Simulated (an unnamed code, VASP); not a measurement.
# The cost of calculations on WMoO6

The system is a crystal of composition WMoO6. A relaxation of cell and atoms at the r²SCAN+rVV10 level (8 atoms, 6×6×6 k mesh) needed 3.4 min in the unnamed code, on 4 threads of an Arm Neoverse V2.

Starting cell: 8 atoms, space group Cm, edges of 5.364, 5.364 and 5.406 Å, angles of 120°, 120° and 60.6°, 13.80 Å³ per atom. Relaxation of cell and atoms, computed with the unnamed code. Further output: fields on a grid. Settings: plane waves to 500 eV with PAW; a 6×6×6 k mesh; no spin polarisation. r²SCAN+rVV10 took 3.4 min on 4 threads of an Arm Neoverse V2. Result: relaxed volume 13.24 Å³/atom, gap 2.46 eV.

The cell is the same as at the start above. Single point with forces, stress and fields on a grid, run with VASP 6.6.1. Settings: plane waves to 600 eV with PAW (Mo_sv, O, W_sv); a 6×6×6 k mesh; no spin polarisation; PBEsol. Result: gap 1.83 eV, pressure 1.0 GPa, largest force 0.471 eV/Å.

The r²SCAN+rVV10 run was launched with `dft run input.yaml --threads 4 --pin off --max-ram 4608MiB --backend cpu --events-out ev --progress --plain --runs-dir out`.

Times are wall-clock times, each measured once on a shared host, where other jobs can slow it. The unnamed code was a development build of December 2026, and later builds may differ in speed. Gaps are read on the k mesh, which can miss the band edges. The results hold for the settings shown, and need not be converged.
